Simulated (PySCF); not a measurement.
# InHSI2: results and run times by method

InHSI2 has 5 atoms, and is taken here as neutral and with spin multiplicity 1. A run at the CCSD(T)/def2-TZVP level (193 basis functions) took 13 min in PySCF, on 2 threads of an Intel Xeon 6975P-C (Granite Rapids).

Neighbour distances: In–I 2.64 Å, In–S 2.37 Å, S–H 1.34 Å. Single points, computed with PySCF 2.14.0. Settings: density fitting; core potential. Hardware for each run: 2 threads of an Intel Xeon 6975P-C (Granite Rapids).

| Method | Basis | Energy (hartree) | Correlation energy (hartree) | HOMO–LUMO gap (eV) | Dipole (D) | Wall time | Notes |
| --- | --- | --- | --- | --- | --- | --- | --- |
| PBE-D4 | def2-TZVPP (206 functions) | −1184.32420 | – | 3.31 | 0.77 | 16 s |  |
| SVWN5 | def2-TZVPP (206 functions) | −1182.02338 | – | 3.18 | 0.83 | 11 s |  |
| r²SCAN-D4 | def2-TZVPP (206 functions) | −1184.79246 | – | 3.76 | 0.81 | 20 s |  |
| B3LYP-D4 | def2-TZVPP (206 functions) | −1184.79618 | – | 4.68 | 0.78 | 11 s |  |
| PBE0-D4 | def2-TZVPP (206 functions) | −1184.40858 | – | 5.20 | 0.79 | 9.9 s |  |
| ωB97M-V | def2-TZVPP (206 functions) | −1184.40391 | – | 9.09 | 0.79 | 54 s |  |
| PBE-QIDH | def2-TZVPP (206 functions) | −1183.80865 | – | – | – | 13 s | 17 frozen orbitals |
| MP2 | def2-TZVPP (206 functions) | −1182.26295 | −1.43777 | – | – | 4.5 s | 17 frozen orbitals |
| CCSD(T) | def2-TZVP (193 functions) | −1182.24446 | −1.41989 | – | – | 13 min | 17 frozen orbitals |

At the same numerical settings on the same kind of machine, ωB97M-V/def2-TZVPP took about 3.4 times as long as PBE-D4/def2-TZVPP, PBE-QIDH/def2-TZVPP about 0.81 times and MP2/def2-TZVPP about 0.28 times. A ratio under one can come from fewer iterations or a quieter host. No ratio to PBE-D4/def2-TZVPP is drawn for CCSD(T)/def2-TZVP, since the runs differ in settings.

The CCSD(T)/def2-TZVP run was launched with `python input.py`.

Each time is the wall time of a single run on a shared host, where other jobs can slow it. Results belong to these settings; their convergence is not shown here.
